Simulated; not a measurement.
# MnRu2Al at 2 levels of theory: results, times and hardware

The system is a crystal of composition MnRu2Al. A relaxation of cell and atoms at the r²SCAN level (4 atoms, 14×14×14 k mesh) needed 3.9 min, on 1 thread of an Arm Neoverse V2. Every run below took under five minutes.

Starting cell: 4 atoms, space group Fm-3m, edges of 4.208 Å, angles of 60°, 13.18 Å³ per atom. Relaxations of cell and atoms, run with an electronic-structure code. Further output: populations. Settings: a 14×14×14 k mesh; spin-polarised.
- PBE (plane waves to 420 eV with PAW): 1.7 min on 1 thread of an Arm Neoverse V1; relaxed volume 13.29 Å³/atom, no gap, net moment 2.12 μB
- r²SCAN (plane waves to 500 eV with PAW): 3.9 min on 1 thread of an Arm Neoverse V2; relaxed volume 13.14 Å³/atom, no gap, net moment 2.16 μB

No ratio is drawn from the two times, since the runs differ in hardware and settings.

The r²SCAN run was launched with `dft run input.yaml --threads 1 --pin off --max-ram 2560MiB --backend cpu --events-out ev --progress --plain --runs-dir out`.

Times are wall-clock times, each measured once on a host shared with other jobs, which makes it rough. The times of the program are those of a development build of December 2026. With spin, its times can include a search for a lower state. Some runs may not have reached the lowest state. Results belong to these settings; their convergence is not shown here.
